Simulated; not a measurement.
# Timings for Zr7AlO15: PBE, HSE06 and more

The system is a supercell of composition Zr7AlO15 with a charge of +1 per cell. A run at the HSE06 level (23 atoms, 1×1×1 shifted k mesh) finished in 10 s, on 8 threads of an Arm Neoverse V2, building on an earlier run.

Cell: 23 atoms, edges of 7.511, 6.818 and 7.376 Å, angles of 63.8°, 65.7° and 61.7°, 12.54 Å³ per atom. Single points with forces, run with an electronic-structure code. Settings: a 1×1×1 shifted k mesh; no spin polarisation. Hardware for each run: 8 threads of an Arm Neoverse V2.
- PBE (plane waves to 550 eV with PAW (an earlier set)): 2.0 s; gap 3.86 eV, largest force 0.023 eV/Å
- r²SCAN (plane waves to 500 eV with PAW (an earlier set)): 2.5 s; gap 4.32 eV, largest force 0.117 eV/Å
- HSE06 (plane waves to 420 eV with PAW (an earlier set); started from an earlier run; also populations and analysis of states): 10 s; gap 5.45 eV, largest force 0.386 eV/Å

No ratio to PBE is drawn for r²SCAN or HSE06, since the runs differ in settings.

The HSE06 run was launched with `dft run input.yaml --threads 8 --pin off --max-ram 18841MiB --backend cpu --events-out ev --progress --plain --runs-dir out`.

Each time is the wall time of a single run on a host shared with other jobs, which makes it rough. The times of the program are those of a development build of December 2026. Gaps lie between the cell's highest filled and lowest empty level on the k mesh. The 1×1×1 mesh is coarse, and a denser one would cost more. The results hold for the settings shown, and need not be converged.
